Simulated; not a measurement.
Timings for CH2FGaSe: r²SCAN, CCSD(T) and more

CH2FGaSe (SMILES FC[Se][Ga]) has 6 atoms, and is taken here as neutral and with spin multiplicity 1. A run at the CCSD(T)/def2-SVP level (102 basis functions) needed 8.7 s, on 2 threads of an Arm Neoverse V1.

Neighbour distances: Ga–Se 2.49 Å, C–Se 1.95 Å, C–F 1.41 Å, C–H 1.10 Å. Single points, run with an electronic-structure code. Each run used 2 threads of an Arm Neoverse V1.

Method   Basis                       Energy (hartree)  Correlation energy (hartree)  Wall time  Notes
MP2      def2-TZVPP (186 functions)  −4462.53432       −0.88875                      7.5 s      20 frozen orbitals
CCSD(T)  def2-SVP (102 functions)    −4461.70971       −0.78112                      8.7 s      20 frozen orbitals

No ratio is drawn from the two times, since the runs differ in settings.

Another geometry was used too. Neighbour distances: Ga–Se 2.66 Å, C–Se 1.95 Å, C–F 1.41 Å, C–H 1.09 Å. Single point, run with an electronic-structure code. Settings: def2-SVP (102 functions); no search from other starts. r²SCAN-D4 took 2.5 s on 2 threads of an Arm Neoverse V1. Result: energy −4464.85279 hartree.

The CCSD(T)/def2-SVP run was launched with:
    dft run input.yaml --threads 2 --pin off --max-ram 4350MiB --events-out events.jsonl --progress --plain --runs-dir runs

Each time is the wall time of a single run on a shared host, where other jobs can slow it. The times of the program are those of a development build of December 2026. Unless noted, its times include a search for a lower state from other starts. The results hold for the settings shown, and need not be converged.
